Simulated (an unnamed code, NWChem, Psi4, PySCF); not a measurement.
# What PBE and CCSD(T) cost for C6H5N3

C6H5N3 (SMILES c1ccc2[nH]nnc2c1) has 14 atoms, and is taken here as neutral and with spin multiplicity 1. A run at the CCSD(T)/def2-SVP level (151 basis functions) finished in 21 s in the unnamed code, on 8 threads of an Arm Neoverse V2.

Neighbour distances include: N–N 1.28 to 1.36 Å, C–N 1.37 to 1.38 Å, C–C 1.39 to 1.42 Å, N–H 1.01 Å. Single points, run with the unnamed code. Settings: def2-SVP (151 functions). Each run used 8 threads of an Arm Neoverse V2.

| Method | Energy (hartree) | Correlation energy (hartree) | Wall time | Notes |
| --- | --- | --- | --- | --- |
| PBE | −395.12168 | – | 0.81 s |  |
| SVWN5 | −392.19492 | – | 0.54 s |  |
| r²SCAN | −395.36278 | – | 1.7 s |  |
| HF | −393.11947 | – | 0.44 s |  |
| B3LYP | −395.58008 | – | 1.0 s |  |
| CAM-B3LYP | −395.37692 | – | 1.2 s |  |
| PBE0-D4 | −395.14735 | – | 1.1 s |  |
| B2PLYP | −395.17364 | – | 2.0 s | 9 frozen orbitals |
| MP2 | −394.38405 | −1.26456 | 1.0 s | 9 frozen orbitals |
| RPA@PBE | −394.96524 | −1.90982 | 1.8 s | 9 frozen orbitals |
| CCSD(T) | −394.47234 | −1.35285 | 21 s | 9 frozen orbitals |

On like hardware and at like settings, B2PLYP took about 1.2 times as long as r²SCAN, MP2 about 0.59 times and RPA@PBE about 1.1 times. A ratio under one can come from fewer iterations or a quieter host. No ratio to r²SCAN is drawn for CCSD(T), since the runs differ in settings. MP2 gives 93 % of the correlation energy of CCSD(T).

Another geometry was used too. Neighbour distances include: N–N 1.28 to 1.34 Å, C–N 1.35 to 1.37 Å, C–C 1.38 to 1.41 Å, N–H 1.00 Å. Single points, computed with Psi4 1.11. Settings: def2-SVP (151 functions).

| Method | Energy (hartree) | Correlation energy (hartree) | HOMO–LUMO gap (eV) | Dipole (D) | Hardware | Notes |
| --- | --- | --- | --- | --- | --- | --- |
| revPBE | −395.48794 | – | 3.89 | 3.85 | 1 thread, Intel Xeon 6975P-C (Granite Rapids) |  |
| r²SCAN | −395.36128 | – | 4.31 | 4.00 | 1 thread, AMD EPYC 7R43 (Zen 3) | also forces |
| HF | −393.12230 | – | 11.42 | 4.12 | 1 thread, Intel Xeon 6975P-C (Granite Rapids) | also forces |
| TPSSh | −395.61257 | – | 4.88 | 3.97 | 1 thread, Intel Xeon 6975P-C (Granite Rapids) |  |
| B2PLYP | −395.17211 | – | – | – | 1 thread, AMD EPYC 9R45 (Zen 5) | 9 frozen orbitals; density fitting for correlation |
| MP2 | −394.38236 | −1.26006 | – | – | 1 thread, Intel Xeon 6975P-C (Granite Rapids) | 9 frozen orbitals |
| MP3 | −394.40191 | −1.27961 | – | – | 1 thread, AMD EPYC 7R43 (Zen 3) | 9 frozen orbitals; density fitting for correlation |

No ratio to revPBE is drawn for the higher levels, because of different hardware or settings or possibly different loads on the hosts.

The geometry is the same as just above. Single points, computed with NWChem 7.3.0.

| Method | Basis | Energy (hartree) | HOMO–LUMO gap (eV) | Dipole (D) | Hardware | Notes |
| --- | --- | --- | --- | --- | --- | --- |
| SVWN5 | 6-31G** (151 functions) | −392.45818 | 3.90 | 4.00 | 1 thread, AMD EPYC 7R43 (Zen 3) | also forces |
| TPSS | def2-SVP (151 functions) | −395.65997 | 4.14 | 3.92 | 1 thread, AMD EPYC 7R43 (Zen 3) | also forces |
| HF | def2-SVP (151 functions) | −393.12230 | 11.42 | 4.12 | 1 thread, AMD EPYC 7R43 (Zen 3) | also forces |
| PBE0 | def2-SVP (151 functions) | −395.13373 | 5.88 | 4.02 | 1 thread, AMD EPYC 7R43 (Zen 3) | also forces |
| B2PLYP | 6-31G** (151 functions) | −395.46944 | – | – | 1 thread, Intel Xeon 6975P-C (Granite Rapids) | 9 frozen orbitals |

The geometry is the same as just above. Single points, computed with PySCF 2.14.0. Settings: def2-SVP (151 functions).

| Method | Energy (hartree) | HOMO–LUMO gap (eV) | Dipole (D) | Hardware | Notes |
| --- | --- | --- | --- | --- | --- |
| PBE0 | −395.13373 | 5.88 | 4.02 | 1 thread, Arm Neoverse V2 |  |
| B2PLYP | −395.17224 | – | – | 1 thread, Intel Xeon at 2.7 GHz | 9 frozen orbitals |

The CCSD(T)/def2-SVP run was launched with `dft run run.yaml --threads 8 --pin off --max-ram 17400MiB --events-out events.jsonl --progress --plain --runs-dir runs`.

Each time is the wall time of a single run on a shared host, where other jobs can slow it. The times of the unnamed code are those of a development build of December 2026. Unless noted, its times include a search for a lower state from other starts. The results hold for the settings shown, and need not be converged.
